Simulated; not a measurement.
How long does CCSD(T) take for CH3ClInO?

CH3ClInO (SMILES C[O][In][Cl]) has 7 atoms, and is taken here as neutral and with spin multiplicity 2. A run at the CCSD(T)/def2-TZVPP level (196 basis functions) finished in 2.6 min, on 4 threads of an Intel Xeon Platinum 8488C (Sapphire Rapids). Every run below took under five minutes.

Neighbour distances: In–Cl 2.36 Å, In–O 2.01 Å, C–O 1.40 Å, C–H 1.10 Å. Single points, run with an electronic-structure code. Settings: unrestricted; core potential. Hardware for each run: 4 threads of an Intel Xeon Platinum 8488C (Sapphire Rapids).

Method     Basis                       Energy (hartree)  Correlation energy (hartree)  Dipole (D)  Wall time  Notes
LDA        def2-TZVPP (196 functions)  −762.85043        –                             –           1.2 s
BLYP-D4    def2-TZVPP (196 functions)  −765.50887        –                             –           2.1 s
B97M-V     def2-TZVPP (196 functions)  −765.42748        –                             –           7.0 s
r²SCAN-D4  def2-TZVPP (196 functions)  −765.55136        –                             3.51        3.6 s      also forces
BHLYP-D4   def2-TZVPP (196 functions)  −765.43204        –                             –           3.2 s
HSE06-D4   def2-TZVPP (196 functions)  −765.27601        –                             –           3.1 s
PBE0-D4    def2-TZVPP (196 functions)  −765.29063        –                             –           2.8 s
B2PLYP     def2-TZVPP (196 functions)  −765.13910        –                             –           5.0 s      11 frozen orbitals
MP2        def2-QZVPP (356 functions)  −764.41185        −1.09922                      –           12 s       11 frozen orbitals
RPA@PBE    def2-TZVPP (196 functions)  −764.57065        −1.34689                      –           4.8 s      11 frozen orbitals
CCSD(T)    def2-TZVPP (196 functions)  −764.21096        −0.91828                      –           2.6 min    11 frozen orbitals

No ratio to LDA/def2-TZVPP is drawn for the higher levels, because of different settings or searches for a lower state.

The CCSD(T)/def2-TZVPP run was launched with:
    dft run in.yaml --threads 4 --pin off --events-out ev --progress --plain --max-ram 10444MiB

Times are wall-clock times, each measured once on a host shared with other jobs, which makes it rough. The program was a development build of December 2026, and later builds may differ in speed. Unless noted, its times include a search for a lower state from other starts. The results hold for the settings shown, and need not be converged.
